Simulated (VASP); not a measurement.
# Timings for NiGe: PBE and r²SCAN

The system is a crystal of composition NiGe. A relaxation of cell and atoms at the r²SCAN level (4 atoms, 6×6×6 k mesh) took 3.5 min in VASP, with 1 MPI rank on an Intel Xeon 6975P-C (Granite Rapids).

Starting cell: 4 atoms, space group Fd-3m, edges of 4.285 Å, angles of 60°, 13.91 Å³ per atom. Relaxations of cell and atoms, computed with VASP 6.6.1. Settings: plane waves to 600 eV with PAW (Ge_d, Ni); no spin polarisation.
- PBE (14×14×14 mesh): 8.9 min with 1 MPI rank on an Intel Xeon Platinum 8259CL (Cascade Lake); relaxed volume 13.77 Å³/atom, no gap
- r²SCAN (6×6×6 mesh): 3.5 min with 1 MPI rank on an Intel Xeon 6975P-C (Granite Rapids); relaxed volume 13.18 Å³/atom, no gap

No ratio is drawn from the two times, since the runs differ in hardware and settings. The time of r²SCAN includes a first step with PBE, which took 16 s. A busy host probably lengthened the run of r²SCAN.

Each step of the r²SCAN run was launched with `mpirun -np 1 vasp_std > vasp.out`.

Times are wall-clock times, each measured once on a shared host, where other jobs can slow it. Results belong to these settings; their convergence is not shown here.
